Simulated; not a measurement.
# The cost of calculations on SnN2H4

SnN2H4 (SMILES N[NH][SnH]) has 7 atoms, and is taken here as neutral and with spin multiplicity 1. A run at the CCSD(T)/def2-TZVP level (136 basis functions) needed 29 s, on 2 threads of an Arm Neoverse V2. Every run below took under a minute.

Neighbour distances: Sn–N 2.03 Å, N–N 1.43 Å, Sn–H 1.82 Å, N–H 1.02 Å. Single points, run with an electronic-structure code. Each run used 2 threads of an Arm Neoverse V2.

| Method | Basis | Energy (hartree) | HOMO–LUMO gap (eV) | Wall time | Notes |
| --- | --- | --- | --- | --- | --- |
| r²SCAN-D4 | def2-SVP (74 functions) | −326.08728 | 2.55 | 1.2 s | no search from other starts; core potential |
| HF | STO-3G (41 functions) | −6073.02833 | – | 0.28 s |  |

No cost ratio is given, since the runs differ in settings.

Another geometry was used too. Neighbour distances: Sn–N 2.04 Å, N–N 1.40 Å, Sn–H 1.79 Å, N–H 1.02 Å. Single point, run with an electronic-structure code. Settings: def2-TZVP (136 functions); core potential. CCSD(T) (6 frozen orbitals) took 29 s on 2 threads of an Arm Neoverse V2. Result: energy −325.33933 hartree, correlation energy −0.77368 hartree.

The CCSD(T)/def2-TZVP run was launched with `dft run input.yaml --threads 2 --pin off --max-ram 5220MiB --events-out events.jsonl --progress --plain --runs-dir runs`.

Times are wall-clock times, each measured once on a shared host, where other jobs can slow it. The program was a development build of December 2026, and later builds may differ in speed. Unless noted, its times include a search for a lower state from other starts. The results hold for the settings shown, and need not be converged.
